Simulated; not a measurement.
# What HF and r²SCAN cost for GaSiH3BrF

GaSiH3BrF (SMILES [F][GaH][SiH2]Br) has 7 atoms, and is taken here as neutral and with spin multiplicity 1. A run at the r²SCAN-D4/def2-SVP level (111 basis functions) finished in 2.3 s, on 2 threads of an AMD EPYC 7R43 (Zen 3). Every run below took under ten seconds.

Neighbour distances include: Si–Br 2.24 Å, Ga–Si 2.40 Å, Ga–F 1.76 Å, Ga–H 1.59 Å. Single points, run with an electronic-structure code. Hardware for each run: 2 threads of an AMD EPYC 7R43 (Zen 3).

| Method | Basis | Energy (hartree) | HOMO–LUMO gap (eV) | Wall time | Notes |
| --- | --- | --- | --- | --- | --- |
| r²SCAN-D4 | def2-SVP (111 functions) | −4889.41374 | 4.24 | 2.3 s | no search from other starts |
| HF | STO-3G (53 functions) | −4830.97300 | – | 1.1 s |  |

No ratio is drawn from the two times, since the runs differ in settings.

The r²SCAN-D4/def2-SVP run was launched with `dft run input.yaml --threads 2 --pin off --max-ram 4350MiB --events-out events.jsonl --progress --plain --runs-dir runs`.

Times are wall-clock times, each measured once on a shared host, where other jobs can slow it. The times of the program are those of a development build of December 2026. Unless noted, its times include a search for a lower state from other starts. Results belong to these settings; their convergence is not shown here.
